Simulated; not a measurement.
# BaF2: results and run times by method

The system is a crystal of composition BaF2. A run at the r²SCAN level (6 atoms, 8×8×8 k mesh) finished in 19 s, on 2 threads of an Arm Neoverse V2. Every run below took under five minutes.

Cell: 6 atoms, space group I4_1/amd, edges of 7.720 Å, angles of 143.1°, 143.1° and 53.1°, 27.41 Å³ per atom. Single points with forces, stress and bands on a path, run with an electronic-structure code. Settings: an 8×8×8 k mesh; no spin polarisation. Hardware for each run: 2 threads of an Arm Neoverse V2.
- PBE (plane waves to 420 eV with PAW): 7.3 s; gap 5.74 eV, pressure 0.6 GPa, largest force 0.041 eV/Å
- r²SCAN (plane waves to 500 eV with PAW): 19 s; gap 6.33 eV, pressure 0.0 GPa, largest force 0.004 eV/Å

No ratio is drawn from the two times, since the runs differ in settings.

Starting cell: 6 atoms, space group I4_1/amd, edges of 7.636 Å, angles of 143.1°, 143.1° and 53.2°, 26.63 Å³ per atom. Relaxation of cell and atoms, run with an electronic-structure code. Settings: plane waves to 500 eV with PAW; a 6×6×6 k mesh; no spin polarisation. r²SCAN+rVV10 took 1.8 min on 2 threads of an Arm Neoverse N1. Result: relaxed volume 27.12 Å³/atom, gap 6.14 eV.

The r²SCAN run was launched with `dft run input.yaml --threads 2 --pin off --max-ram 3686MiB --backend cpu --events-out ev --progress --plain --runs-dir out`.

Each time is the wall time of a single run on a host shared with other jobs, which makes it rough. The program was a development build of December 2026, and later builds may differ in speed. Gaps are read on the k mesh, which can miss the band edges. The results hold for the settings shown, and need not be converged.
